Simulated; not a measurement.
# What r²SCAN and CCSD(T) cost for GeH3O2I

GeH3O2I (SMILES [H][I+2]([H])[O][Ge-2][OH]) has 7 atoms, and is taken here as neutral and with spin multiplicity 1. A run at the CCSD(T)/def2-SVP level (101 basis functions) needed 20 s, on 2 threads of an Intel Xeon at 2.5 GHz (Skylake/Cascade Lake). Every run below took under a minute.

Neighbour distances: O–I 2.17 Å, Ge–O 1.75 to 1.81 Å, I–H 1.62 to 1.73 Å, O–H 0.96 Å. Single points, computed with an electronic-structure code. Settings: core potential. Hardware for each run: 2 threads of an Intel Xeon at 2.5 GHz (Skylake/Cascade Lake).

| Method | Basis | Energy (hartree) | Correlation energy (hartree) | HOMO–LUMO gap (eV) | Dipole (D) | Wall time | Notes |
| --- | --- | --- | --- | --- | --- | --- | --- |
| PBE0 | def2-TZVPD (220 functions) | −2526.56716 | – | 4.83 | 4.49 | 19 s | also forces |
| MP2 | def2-TZVPP (202 functions) | −2524.73524 | −1.25740 | – | – | 12 s | 15 frozen orbitals |
| CCSD(T) | def2-SVP (101 functions) | −2523.77857 | −0.78314 | – | – | 20 s | 15 frozen orbitals |

No ratio to PBE0/def2-TZVPD is drawn for MP2/def2-TZVPP or CCSD(T)/def2-SVP, since the runs differ in settings.

Another geometry was used too. Neighbour distances: O–I 2.11 Å, Ge–O 1.74 to 1.80 Å, I–H 1.58 to 1.73 Å, O–H 0.95 Å. Single point, computed with an electronic-structure code. Settings: def2-SVP (101 functions); no search from other starts; core potential. r²SCAN-D4 took 4.5 s on 2 threads of an Intel Xeon at 2.5 GHz (Skylake/Cascade Lake). Result: energy −2526.53378 hartree.

The CCSD(T)/def2-SVP run was launched with `dft run input.yaml --threads 2 --pin off --max-ram 4350MiB --events-out events.jsonl --progress --plain --runs-dir runs`.

Times are wall-clock times, each measured once on a shared host, where other jobs can slow it. The program was a development build of December 2026, and later builds may differ in speed. Unless noted, its times include a search for a lower state from other starts. Results belong to these settings; their convergence is not shown here.
